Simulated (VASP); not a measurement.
# What PBE and r²SCAN cost for Li4SiN2

The system is a crystal of composition Li4SiN2. A run at the r²SCAN level (7 atoms, 10×10×6 k mesh) took 54 min in VASP, with 1 MPI rank on an Intel Xeon.

Cell: 7 atoms, space group C2/m, edges of 5.324, 5.324 and 5.576 Å, angles of 116.3°, 116.3° and 37.4°, 12.13 Å³ per atom. Single points with forces and stress, computed with VASP 6.6.1. Settings: a 10×10×6 k mesh; no spin polarisation.

| Method | Basis | Gap (eV) | Pressure (GPa) | Largest force (eV/Å) | Wall time | Hardware |
| --- | --- | --- | --- | --- | --- | --- |
| PBE | PAW (Li_sv, N, Si), 520 eV | none | – | 0.015 | 2.5 min | 1 MPI rank, Intel Xeon 6975P-C (Granite Rapids) |
| r²SCAN | PAW (Li_sv, N, Si), 830 eV | none | −1.8 | 0.308 | 54 min | 1 MPI rank, Intel Xeon |

No ratio is drawn from the two times, since the runs differ in hardware and settings. The time of r²SCAN includes a first step with PBE, which took 10 min.

Each step of the r²SCAN run was launched with `mpirun -np 1 vasp_std > vasp.out`.

Times are wall-clock times, each measured once on a shared host, where other jobs can slow it. The results hold for the settings shown, and need not be converged.
